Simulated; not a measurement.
# What PBE and CCSD(T) cost for Si2NH9O

Si2NH9O has 13 atoms, and is taken here as neutral and with spin multiplicity 1. A run at the CCSD(T)/def2-TZVPP level (272 basis functions) took 57 s, on 8 threads of an Intel Xeon Platinum 8259CL (Cascade Lake). Every run below took under a minute.

Neighbour distances include: Si–O 1.68 to 1.87 Å, Si–N 1.71 Å, Si–H 1.48 to 1.72 Å, O–H 1.09 Å. The geometry comes from a search for a transition state. Single points, computed with an electronic-structure code. Each one ran with 8 threads of an Intel Xeon Platinum 8259CL (Cascade Lake).

| Method | Basis | Energy (hartree) | Correlation energy (hartree) | HOMO–LUMO gap (eV) | Wall time | Notes |
| --- | --- | --- | --- | --- | --- | --- |
| LDA | def2-TZVPP (272 functions) | −711.07660 | – | – | 1.1 s |  |
| PBE-D4 | def2-TZVPP (272 functions) | −713.99666 | – | – | 1.4 s |  |
| B97M-V | def2-TZVPP (272 functions) | −714.27211 | – | – | 4.5 s |  |
| r²SCAN-D4 | def2-TZVPP (272 functions) | −714.33201 | – | – | 2.3 s |  |
| HF | STO-3G (37 functions) | −703.91023 | – | – | 0.15 s |  |
| B3LYP-D4 | def2-TZVPP (272 functions) | −714.52117 | – | – | 1.9 s |  |
| PBE0-D4 | def2-TZVPP (272 functions) | −714.06175 | – | 6.86 | 2.1 s |  |
| ωB97M-V | def2-TZVPP (272 functions) | −714.34220 | – | – | 4.7 s |  |
| PBE-QIDH | def2-TZVPP (272 functions) | −713.87143 | – | – | 3.7 s | 12 frozen orbitals |
| MP2 | def2-QZVPP (524 functions) | −713.32511 | −0.81219 | – | 17 s | 12 frozen orbitals |
| RPA@PBE | def2-TZVPP (272 functions) | −713.72436 | −1.30104 | – | 3.5 s | 12 frozen orbitals |
| CCSD(T) | def2-TZVPP (272 functions) | −713.32096 | −0.83403 | – | 57 s | 12 frozen orbitals |

On like hardware and at like settings, PBE-QIDH/def2-TZVPP took about 2.7 times as long as PBE-D4/def2-TZVPP, RPA@PBE/def2-TZVPP about 2.5 times and CCSD(T)/def2-TZVPP about 40 times. No ratio to PBE-D4/def2-TZVPP is drawn for MP2/def2-QZVPP, since the runs differ in settings.

The CCSD(T)/def2-TZVPP run was launched with `dft run in.yaml --threads 8 --pin off --events-out ev --progress --plain --max-ram 19148MiB`.

Times are wall-clock times, each measured once on a host shared with other jobs, which makes it rough. The times of the program are those of a development build of December 2026. Unless noted, its times include a search for a lower state from other starts. Results belong to these settings; their convergence is not shown here.
